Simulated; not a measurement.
# SiSbH5O2Cl: results and run times by method

SiSbH5O2Cl (SMILES [OH][Sb]([Cl])[OH+][SiH3]) has 10 atoms, and is taken here with a charge of +1 and with spin multiplicity 1. A run at the r²SCAN-D4/def2-SVP level (115 basis functions) took 1.2 s, on 2 threads of an Intel Xeon 6975P-C (Granite Rapids). Every run below took under ten seconds.

Neighbour distances include: Sb–Cl 2.29 Å, Sb–O 1.90 to 2.26 Å, Si–O 1.74 Å, Si–H 1.46 Å. Single points, run with an electronic-structure code. Each run used 2 threads of an Intel Xeon 6975P-C (Granite Rapids).
- r²SCAN-D4 (def2-SVP, 115 functions; no search from other starts; core potential): 1.2 s; energy −1142.82158 hartree, HOMO–LUMO gap 4.67 eV
- HF (STO-3G, 60 functions): 0.40 s; energy −7142.06908 hartree

No ratio is drawn from the two times, since the runs differ in settings.

The r²SCAN-D4/def2-SVP run was launched with `dft run input.yaml --threads 2 --pin off --max-ram 4350MiB --events-out events.jsonl --progress --plain --runs-dir runs`.

Times are wall-clock times, each measured once on a host shared with other jobs, which makes it rough. The times of the program are those of a development build of December 2026. Unless noted, its times include a search for a lower state from other starts. Results belong to these settings; their convergence is not shown here.
